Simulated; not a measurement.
# Timings for BH2S: PBE, CCSD(T) and more

BH2S has 4 atoms, and is taken here as neutral and with spin multiplicity 2. A run at the CCSD(T)/def2-TZVPP level (101 basis functions) needed 6.5 s, on 2 threads of an Intel Xeon 6975P-C (Granite Rapids). Every run below took under ten seconds.

Neighbour distances: B–S 1.93 Å, S–H 1.37 Å. Single points, run with an electronic-structure code. Settings: def2-TZVPP (101 functions); unrestricted. Hardware for each run: 2 threads of an Intel Xeon 6975P-C (Granite Rapids).

| Method | Energy (hartree) | Correlation energy (hartree) | Wall time | Notes |
| --- | --- | --- | --- | --- |
| PBE-D4 | −423.86977 | – | 3.6 s |  |
| r²SCAN-D4 | −424.03643 | – | 7.0 s |  |
| B3LYP-D4 | −424.10823 | – | 1.5 s |  |
| PBE0-D4 | −423.90422 | – | 2.5 s |  |
| ωB97M-V | −424.03556 | – | 4.9 s |  |
| CCSD(T) | −423.53503 | −0.31016 | 6.5 s | 6 frozen orbitals |

No ratio to PBE-D4 is drawn for the higher levels, because of different settings or searches for a lower state. ⟨S²⟩ of the unrestricted determinant reaches 1.05, against 0.75 for a pure spin state. The T1 diagnostic reaches 0.067, so coupled cluster is less dependable here than usual.

The CCSD(T) run was launched with `dft run in.yaml --threads 2 --pin off --events-out ev --progress --plain --max-ram 4352MiB`.

Times are wall-clock times, each measured once on a shared host, where other jobs can slow it. The program was a development build of December 2026, and later builds may differ in speed. Unless noted, its times include a search for a lower state from other starts. Results belong to these settings; their convergence is not shown here.
